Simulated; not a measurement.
# The cost of calculations on AlSnSiPH2

AlSnSiPH2 has 6 atoms, and is taken here as neutral and with spin multiplicity 1. A run at the r²SCAN-D4/def2-SVP level (90 basis functions) took 3.6 s, on 1 thread of an Intel Xeon at 2.7 GHz.

Neighbour distances include: Sn–P 2.52 Å, Sn–Si 2.48 Å, Al–P 2.35 Å, Al–Si 2.39 Å. Single points, run with an electronic-structure code. Each one ran with 1 thread of an Intel Xeon at 2.7 GHz.

| Method | Basis | Energy (hartree) | HOMO–LUMO gap (eV) | Wall time | Notes |
| --- | --- | --- | --- | --- | --- |
| r²SCAN-D4 | def2-SVP (90 functions) | −1088.48561 | 1.38 | 3.6 s | no search from other starts; core potential |
| HF | STO-3G (56 functions) | −6825.85643 | – | 2.7 s |  |

No ratio is drawn from the two times, since the runs differ in settings.

The r²SCAN-D4/def2-SVP run was launched with `dft run input.yaml --threads 1 --pin off --max-ram 2610MiB --events-out events.jsonl --progress --plain --runs-dir runs`.

Each time is the wall time of a single run on a shared host, where other jobs can slow it. The times of the program are those of a development build of December 2026. Unless noted, its times include a search for a lower state from other starts. The results hold for the settings shown, and need not be converged.
